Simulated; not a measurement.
# What r²SCAN and PBE0 cost for Si2H4O2F2

Si2H4O2F2 (SMILES O[Si](F)(F)O[SiH3]) has 10 atoms, and is taken here as neutral and with spin multiplicity 3, which need not be its ground state. A run at the PBE0/def2-SVPD level (172 basis functions) took 17 s, on 2 threads of an Intel Xeon 6975P-C (Granite Rapids). Every run below took under a minute.

Neighbour distances: Si–F 1.60 to 1.61 Å, Si–O 1.61 to 1.67 Å, Si–H 1.49 Å, O–H 0.96 Å. Single point, run with an electronic-structure code. Settings: def2-SVPD (172 functions); unrestricted. PBE0 took 17 s on 2 threads of an Intel Xeon 6975P-C (Granite Rapids). Result: energy −930.49778 hartree.

Another geometry was used too. Neighbour distances: Si–F 1.59 Å, Si–O 1.58 to 1.63 Å, Si–H 1.46 Å, O–H 0.95 Å. Single point, run with an electronic-structure code. Settings: def2-SVP (112 functions); unrestricted; no search from other starts. r²SCAN-D4 took 2.8 s on 2 threads of an Intel Xeon 6975P-C (Granite Rapids). Result: energy −930.84486 hartree.

The PBE0/def2-SVPD run was launched with `dft run input.yaml --threads 2 --pin off --max-ram 4350MiB --events-out events.jsonl --progress --plain --runs-dir runs`.

Times are wall-clock times, each measured once on a shared host, where other jobs can slow it. The program was a development build of December 2026, and later builds may differ in speed. Unless noted, its times include a search for a lower state from other starts. The results hold for the settings shown, and need not be converged.
